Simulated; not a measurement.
# How long does r²SCAN take for CH5BFLiSi?

CH5BFLiSi has 10 atoms, and is taken here as neutral and with spin multiplicity 1. A run at the r²SCAN-D4/def2-SVP level (94 basis functions) needed 2.7 s, on 2 threads of an Intel Xeon at 2.5 GHz (Skylake/Cascade Lake). Every run below took under ten seconds.

Neighbour distances include: Si–C 2.03 Å, Li–Si 2.47 Å, B–F 1.39 Å, Li–F 1.84 Å. Single points, run with an electronic-structure code. Hardware for each run: 2 threads of an Intel Xeon at 2.5 GHz (Skylake/Cascade Lake).

| Method | Basis | Energy (hartree) | Wall time | Notes |
| --- | --- | --- | --- | --- |
| r²SCAN-D4 | def2-SVP (94 functions) | −462.53422 | 2.7 s | no search from other starts |
| HF | STO-3G (34 functions) | −455.76451 | 0.34 s |  |

No cost ratio is given, since the runs differ in settings.

The r²SCAN-D4/def2-SVP run was launched with `dft run input.yaml --threads 2 --pin off --max-ram 4350MiB --events-out events.jsonl --progress --plain --runs-dir runs`.

Times are wall-clock times, each measured once on a host shared with other jobs, which makes it rough. The program was a development build of December 2026, and later builds may differ in speed. Unless noted, its times include a search for a lower state from other starts. Results belong to these settings; their convergence is not shown here.
